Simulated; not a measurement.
How long does r²SCAN take for CuSi2NH6O?

CuSi2NH6O has 11 atoms, and is taken here as neutral and with spin multiplicity 1. A run at the r²SCAN-D4/def2-SVP level (125 basis functions) needed 3.9 s, on 2 threads of an Arm Neoverse V2. Every run below took under ten seconds.

Neighbour distances include: Cu–Si 2.47 Å, Cu–O 1.80 Å, Si–O 1.57 Å, Si–N 1.68 to 1.81 Å. Single points, computed with an electronic-structure code. Hardware for each run: 2 threads of an Arm Neoverse V2.

Method     Basis                     Energy (hartree)  HOMO–LUMO gap (eV)  Wall time  Notes
r²SCAN-D4  def2-SVP (125 functions)  −2352.50316       2.76                3.9 s      no search from other starts
HF         STO-3G (52 functions)     −2322.66035       –                   3.3 s

No cost ratio is given, since the runs differ in settings.

The r²SCAN-D4/def2-SVP run was launched with:
    dft run input.yaml --threads 2 --pin off --max-ram 4350MiB --events-out events.jsonl --progress --plain --runs-dir runs

Each time is the wall time of a single run on a host shared with other jobs, which makes it rough. The times of the program are those of a development build of December 2026. Unless noted, its times include a search for a lower state from other starts. Results belong to these settings; their convergence is not shown here.
